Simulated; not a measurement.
Timings for TaO2F: PBE, G₀W₀@PBE and more

The system is a crystal of composition TaO2F. A run at the G₀W₀@PBE level (4 atoms, 4×4×4 k mesh) finished in 3.1 min, on 2 threads of an Intel Xeon 6975P-C (Granite Rapids). Every run below took under five minutes.

Cell: 4 atoms, space group P4/mmm, edges of 3.855, 3.855 and 4.065 Å, angles of 90°, 15.10 Å³ per atom. Single points, run with an electronic-structure code. Settings: no spin polarisation. Each run used 2 threads of an Intel Xeon 6975P-C (Granite Rapids).

Method    Basis        k mesh  Gap (eV)  Pressure (GPa)  Wall time  Notes
PBE       PAW, 420 eV  6×6×6   1.63      4.6             1.5 s      also forces, stress and bands on a path
r²SCAN    PAW, 500 eV  6×6×6   2.02      0.0             2.3 s      also forces, stress and bands on a path
HSE06     PAW, 420 eV  4×4×4   3.05      −0.7            19 s       also forces, stress, bands on a path and fields on a grid
PBE0      PAW, 420 eV  4×4×4   3.80      −0.7            20 s       also forces, stress and bands on a path
G₀W₀@PBE  PAW, 420 eV  4×4×4   3.02      –               3.1 min    447 empty bands; screening to 220 eV; contour deformation

No ratio to PBE is drawn for the higher levels, since the runs differ in settings. The 3.02 eV of G₀W₀@PBE is a quasiparticle gap; its starting point has 1.61 eV.

The starting cell is the same as above. Relaxation of cell and atoms, computed with an electronic-structure code. Settings: plane waves to 420 eV with PAW; a 4×4×4 k mesh; no spin polarisation. HSE06 took 33 s on 2 threads of an Intel Xeon 6975P-C (Granite Rapids). Result: relaxed volume 15.07 Å³/atom, gap 3.06 eV.

Starting cell: 4 atoms, space group P4/mmm, edges of 3.883, 3.883 and 4.108 Å, angles of 90°, 15.49 Å³ per atom. Relaxations of cell and atoms, run with an electronic-structure code. Settings: a 6×6×6 k mesh; no spin polarisation. Each run used 2 threads of an Intel Xeon 6975P-C (Granite Rapids).

Method  Basis        Relaxed volume (Å³/atom)  Gap (eV)  Wall time  Notes
PBEsol  PAW, 420 eV  15.11                     1.54      5.3 s
r²SCAN  PAW, 500 eV  15.10                     2.02      8.6 s      also fields on a grid

No cost ratio is given, since the runs differ in settings.

The G₀W₀@PBE run was launched with:
    dft run input.yaml --threads 2 --pin off --max-ram 2211MiB --backend cpu --events-out ev --progress --plain --runs-dir out

Each time is the wall time of a single run on a shared host, where other jobs can slow it. The program was a development build of December 2026, and later builds may differ in speed. Gaps are read on the k mesh, which can miss the band edges. The results hold for the settings shown, and need not be converged.
